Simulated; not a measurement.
# What HF and r²SCAN cost for CCuFO2

CCuFO2 has 5 atoms, and is taken here as neutral and with spin multiplicity 1. A run at the r²SCAN-D4/def2-SVP level (87 basis functions) needed 4.5 s, on 1 thread of an Arm Neoverse V1. Every run below took under a minute.

Neighbour distances: Cu–O 1.52 Å, Cu–C 1.65 Å, O–O 1.25 Å, C–F 1.27 Å. Single points, run with an electronic-structure code. Each one ran with 1 thread of an Arm Neoverse V1.
- r²SCAN-D4 (def2-SVP, 87 functions; no search from other starts): 4.5 s; energy −1928.04934 hartree
- HF (STO-3G, 38 functions): 55 s; energy −1903.21643 hartree

No ratio is drawn from the two times, since the runs differ in settings.

The r²SCAN-D4/def2-SVP run was launched with `dft run input.yaml --threads 1 --pin off --max-ram 2610MiB --events-out events.jsonl --progress --plain --runs-dir runs`.

Each time is the wall time of a single run on a host shared with other jobs, which makes it rough. The times of the program are those of a development build of December 2026. Unless noted, its times include a search for a lower state from other starts. The results hold for the settings shown, and need not be converged.
